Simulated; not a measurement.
# KNa8: results and run times by method

KNa8 has 9 atoms, and is taken here with a charge of +1 and with spin multiplicity 1. A run at the CCSD(T)/def2-SVP level (144 basis functions) needed 3.2 min, on 4 threads of an Arm Neoverse N1, building on an earlier run. Every run below took under five minutes.

Neighbour distances: K–Na 3.73 to 4.40 Å, Na–Na 3.28 to 4.14 Å. Single points, run with an electronic-structure code. Settings: no search from other starts; started from an earlier run. Each run used 4 threads of an Arm Neoverse N1.

| Method | Basis | Energy (hartree) | Correlation energy (hartree) | HOMO–LUMO gap (eV) | Wall time | Notes |
| --- | --- | --- | --- | --- | --- | --- |
| PBE | def2-TZVP (289 functions) | −1897.06728 | – | 1.07 | 14 s |  |
| r²SCAN | def2-TZVP (289 functions) | −1897.90511 | – | 1.19 | 38 s |  |
| B3LYP | def2-TZVP (289 functions) | −1898.30471 | – | 1.68 | 25 s |  |
| PBE0 | def2-TZVP (289 functions) | −1897.22275 | – | 1.87 | 29 s |  |
| PBE-QIDH | def2-TZVP (289 functions) | −1896.82240 | – | – | 43 s | 13 frozen orbitals |
| MP2 | def2-TZVP (289 functions) | −1895.50355 | −1.60650 | – | 32 s | 13 frozen orbitals |
| RPA@PBE | def2-TZVP (289 functions) | −1896.29818 | −2.44307 | – | 38 s | 13 frozen orbitals |
| CCSD(T) | def2-SVP (144 functions) | −1893.56737 | −0.21370 | – | 3.2 min | 13 frozen orbitals |

No ratio to PBE/def2-TZVP is drawn for the higher levels, because of different settings or a start from an earlier run.

The CCSD(T)/def2-SVP run was launched with `dft run in.yaml --threads 4 --pin off --events-out ev --progress --plain --max-ram 8704MiB`.

Each time is the wall time of a single run on a shared host, where other jobs can slow it. The program was a development build of December 2026, and later builds may differ in speed. Results belong to these settings; their convergence is not shown here.
